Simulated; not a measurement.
Si2H3OCl at 6 levels of theory: results, times and hardware

Si2H3OCl has 7 atoms, and is taken here as neutral and with spin multiplicity 1. A run at the CCSD(T)/def2-TZVPP level (199 basis functions) needed 75 s, on 2 threads of an Arm Neoverse V1.

Neighbour distances include: Si–Cl 2.07 Å, Si–Si 2.43 Å, Si–O 1.66 Å, Si–H 1.49 Å. Single points, run with an electronic-structure code. Settings: def2-TZVPP (199 functions). Each one ran with 2 threads of an Arm Neoverse V1.

Method     Energy (hartree)  Correlation energy (hartree)  HOMO–LUMO gap (eV)  Wall time  Notes
PBE-D4     −1115.76212       –                             –                   2.9 s
r²SCAN-D4  −1116.19898       –                             –                   6.5 s
B3LYP-D4   −1116.39028       –                             –                   3.7 s
PBE0-D4    −1115.84998       –                             3.67                4.3 s
ωB97M-V    −1116.23653       –                             –                   12 s
CCSD(T)    −1114.81065       −0.72429                      –                   75 s       16 frozen orbitals

With matching settings and hardware, r²SCAN-D4 took about 2.3 times as long as PBE-D4, ωB97M-V about 4.0 times and CCSD(T) about 26 times.

The CCSD(T) run was launched with:
    dft run in.yaml --threads 2 --pin off --events-out ev --progress --plain --max-ram 4352MiB

Times are wall-clock times, each measured once on a shared host, where other jobs can slow it. The program was a development build of December 2026, and later builds may differ in speed. Unless noted, its times include a search for a lower state from other starts. The results hold for the settings shown, and need not be converged.
